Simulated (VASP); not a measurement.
# PtIn4Se: results and run times by method

The system is a crystal of composition PtIn4Se. A run at the r²SCAN level (6 atoms, 12×12×4 k mesh) took 26 min in VASP, with 1 MPI rank on an Intel Xeon.

Cell: 6 atoms, space group P-6m2, edges of 3.867, 3.867 and 11.921 Å, angles of 90°, 90° and 120°, 25.73 Å³ per atom. Single points with forces and stress, computed with VASP 6.6.1. Settings: a 12×12×4 k mesh; no spin polarisation. Hardware for each run: 1 MPI rank on an Intel Xeon.

| Method | Basis | Gap (eV) | Pressure (GPa) | Largest force (eV/Å) | Wall time | Notes |
| --- | --- | --- | --- | --- | --- | --- |
| PBE | PAW (In_d, Pt, Se), 500 eV | none | 0.0 | 0.009 | 5.6 min |  |
| r²SCAN | PAW (In_d, Pt, Se), 550 eV | none | −1.9 | 0.161 | 26 min | also fields on a grid |

No cost ratio is given, since the runs differ in settings. The time of r²SCAN includes a first step with PBE, which took 5.6 min.

Each step of the r²SCAN run was launched with `mpirun -np 1 vasp_std > vasp.out`.

Times are wall-clock times, each measured once on a host shared with other jobs, which makes it rough. The results hold for the settings shown, and need not be converged.
